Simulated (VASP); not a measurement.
# How long does r²SCAN take for PtPdSe2?

The system is a crystal of composition PtPdSe2. A run at the r²SCAN level (4 atoms, 10×10×6 k mesh) finished in 11 min in VASP, with 1 MPI rank on an AMD EPYC (Zen 5).

Cell: 4 atoms, space group Pmmm, edges of 3.724, 3.716 and 6.474 Å, angles of 90°, 22.40 Å³ per atom. Single points with forces and stress, computed with VASP 6.6.1. Settings: a 10×10×6 k mesh; no spin polarisation. Each run used 1 MPI rank on an AMD EPYC (Zen 5).

| Method | Basis | Gap (eV) | Pressure (GPa) | Largest force (eV/Å) | Wall time | Notes |
| --- | --- | --- | --- | --- | --- | --- |
| PBE | PAW (Pd, Pt, Se), 520 eV | none | 0.0 | 0.005 | 2.6 min |  |
| r²SCAN | PAW (Pd, Pt, Se), 550 eV | none | −2.5 | 0.044 | 11 min | also fields on a grid |

No ratio is drawn from the two times, since the runs differ in settings. The time of r²SCAN includes a first step with PBE, which took 2.5 min.

Each step of the r²SCAN run was launched with `mpirun -np 1 vasp_std > vasp.out`.

Each time is the wall time of a single run on a shared host, where other jobs can slow it. The results hold for the settings shown, and need not be converged.
